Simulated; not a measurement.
Ga4SbAs3: results and run times by method

The system is a crystal of composition Ga4SbAs3. A run at the HSE06 level (8 atoms, 4×2×2 k mesh) took 3.2 min, on 4 threads of an Arm Neoverse V1.

Cell: 8 atoms, space group Amm2, edges of 4.095, 7.088 and 7.088 Å, angles of 70.6°, 90° and 90°, 24.25 Å³ per atom. Single points with forces, stress and bands on a path, run with an electronic-structure code. Settings: no spin polarisation. Each one ran with 4 threads of an Arm Neoverse V1.

Method  Basis        k mesh  Gap (eV)  Pressure (GPa)  Largest force (eV/Å)  Wall time  Notes
PBE     PAW, 420 eV  6×4×4   none      2.6             0.061                 33 s
r²SCAN  PAW, 500 eV  6×4×4   0.14      0.0             0.002                 25 s
HSE06   PAW, 420 eV  4×2×2   0.54      0.4             0.083                 3.2 min    also fields on a grid

No ratio to PBE is drawn for r²SCAN or HSE06, since the runs differ in settings.

Starting cell: 8 atoms, space group Amm2, edges of 4.150, 7.188 and 7.188 Å, angles of 70.6°, 90° and 90°, 25.28 Å³ per atom. Relaxation of cell and atoms, run with an electronic-structure code. Settings: plane waves to 500 eV with PAW; a 6×4×4 k mesh; no spin polarisation. r²SCAN took 80 s on 4 threads of an Arm Neoverse V1. Result: relaxed volume 24.25 Å³/atom, gap 0.14 eV.

The HSE06 run was launched with:
    dft run input.yaml --threads 4 --pin off --max-ram 6451MiB --backend cpu --events-out ev --progress --plain --runs-dir out

Times are wall-clock times, each measured once on a host shared with other jobs, which makes it rough. The times of the program are those of a development build of December 2026. Gaps are read on the k mesh, which can miss the band edges. Results belong to these settings; their convergence is not shown here.
